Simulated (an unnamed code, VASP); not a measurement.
# HfCl: results and run times by method

The system is a crystal of composition HfCl. A run at the r²SCAN level (2 atoms, 6×6×6 k mesh) took 68 s in VASP, with 1 MPI rank on an AMD EPYC 7R13 (Zen 3).

Starting cell: 2 atoms, space group P-6m2, edges of 3.172, 3.172 and 4.265 Å, angles of 90°, 90° and 120°, 18.59 Å³ per atom. Relaxation of cell and atoms, computed with the unnamed code. Further output: fields on a grid. Settings: plane waves to 420 eV with PAW; a 24×24×14 k mesh; no spin polarisation; PBE. Result: relaxed volume 18.85 Å³/atom, no gap.

Another cell: 2 atoms, space group P-6m2, edges of 3.369, 3.369 and 3.409 Å, angles of 90°, 90° and 120°, 16.75 Å³ per atom. Single point with forces and stress, run with VASP 6.6.1. Settings: plane waves to 520 eV with PAW (Cl, Hf_pv); a 6×6×6 k mesh; no spin polarisation. r²SCAN took 68 s with 1 MPI rank on an AMD EPYC 7R13 (Zen 3). Result: no gap, pressure 6.2 GPa.

The time of r²SCAN includes a first step with PBE, which took 14 s. A busy host probably lengthened the run of r²SCAN.

Each step of the r²SCAN run was launched with `mpirun -np 1 vasp_std > vasp.out`.

Each time is the wall time of a single run on a shared host, where other jobs can slow it. Results belong to these settings; their convergence is not shown here.
